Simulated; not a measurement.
# How long does r²SCAN take for C2H2Zn?

C2H2Zn has 5 atoms, and is taken here as neutral and with spin multiplicity 1. A run at the r²SCAN-D4/def2-SVP level (69 basis functions) took 4.5 s, on 1 thread of an AMD EPYC (Zen 3).

Neighbour distances: Zn–C 2.00 Å, C–C 1.19 Å. No bond of normal length joins C2Zn, H and H, which come within 0.81 Å. Single points, run with an electronic-structure code. Each one ran with 1 thread of an AMD EPYC (Zen 3).
- r²SCAN-D4 (def2-SVP, 69 functions; no search from other starts): 4.5 s; energy −1856.16231 hartree
- HF (STO-3G, 30 functions): 1.8 s; energy −1832.98209 hartree

No cost ratio is given, since the runs differ in settings.

The r²SCAN-D4/def2-SVP run was launched with `dft run input.yaml --threads 1 --pin off --max-ram 2610MiB --events-out events.jsonl --progress --plain --runs-dir runs`.

Times are wall-clock times, each measured once on a shared host, where other jobs can slow it. The program was a development build of December 2026, and later builds may differ in speed. Unless noted, its times include a search for a lower state from other starts. Results belong to these settings; their convergence is not shown here.
